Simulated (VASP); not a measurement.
# CaAsN2: results and run times by method

The system is a crystal of composition CaAsN2. A run at the HSE06 level (4 atoms, 3×3×3 k mesh) needed 7.0 min in VASP, with 1 MPI rank on an AMD EPYC 7R13 (Zen 3). Every run below took under ten minutes.

Cell: 4 atoms, space group R-3m, edges of 4.127, 4.127 and 5.529 Å, angles of 68.1°, 111.9° and 120°, 18.40 Å³ per atom. Single points with forces and stress, computed with VASP 6.6.1. Settings: no spin polarisation. Hardware for each run: 1 MPI rank on an AMD EPYC 7R13 (Zen 3).

| Method | Basis | k mesh | Gap (eV) | Pressure (GPa) | Largest force (eV/Å) | Wall time |
| --- | --- | --- | --- | --- | --- | --- |
| PBE | PAW (As, Ca_sv, N), 600 eV | 10×10×10 | none | −3.8 | 3.751 | 4.0 min |
| HSE06 | PAW (As, Ca_sv, N), 520 eV | 3×3×3 | none | −7.3 | 4.882 | 7.0 min |

No ratio is drawn from the two times, since the runs differ in settings. The forces show that the atoms are well away from equilibrium. The time of HSE06 includes a first step with PBE, which took 13 s. A busy host probably lengthened the runs of PBE and HSE06.

Each step of the HSE06 run was launched with `mpirun -np 1 vasp_std > vasp.out`.

Each time is the wall time of a single run on a host shared with other jobs, which makes it rough. The 3×3×3 mesh is coarse, and a denser one would cost more. Results belong to these settings; their convergence is not shown here.
